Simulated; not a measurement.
# What HF and r²SCAN cost for CH2AlPTe

CH2AlPTe (SMILES C1=[P][AlH][Te]1) has 6 atoms, and is taken here as neutral and with spin multiplicity 1. A run at the r²SCAN-D4/def2-SVP level (86 basis functions) needed 5.1 s, on 1 thread of an Intel Xeon at 2.5 GHz (Skylake/Cascade Lake). Every run below took under ten seconds.

Neighbour distances include: Al–Te 2.56 Å, C–Te 2.12 Å, Al–P 2.30 Å, C–P 1.71 Å. Single points, run with an electronic-structure code. Hardware for each run: 1 thread of an Intel Xeon at 2.5 GHz (Skylake/Cascade Lake).
- r²SCAN-D4 (def2-SVP, 86 functions; no search from other starts; core potential): 5.1 s; energy −890.91470 hartree
- HF (STO-3G, 52 functions): 1.8 s; energy −7161.60151 hartree

No ratio is drawn from the two times, since the runs differ in settings.

The r²SCAN-D4/def2-SVP run was launched with `dft run input.yaml --threads 1 --pin off --max-ram 2610MiB --events-out events.jsonl --progress --plain --runs-dir runs`.

Each time is the wall time of a single run on a host shared with other jobs, which makes it rough. The program was a development build of December 2026, and later builds may differ in speed. Unless noted, its times include a search for a lower state from other starts. Results belong to these settings; their convergence is not shown here.
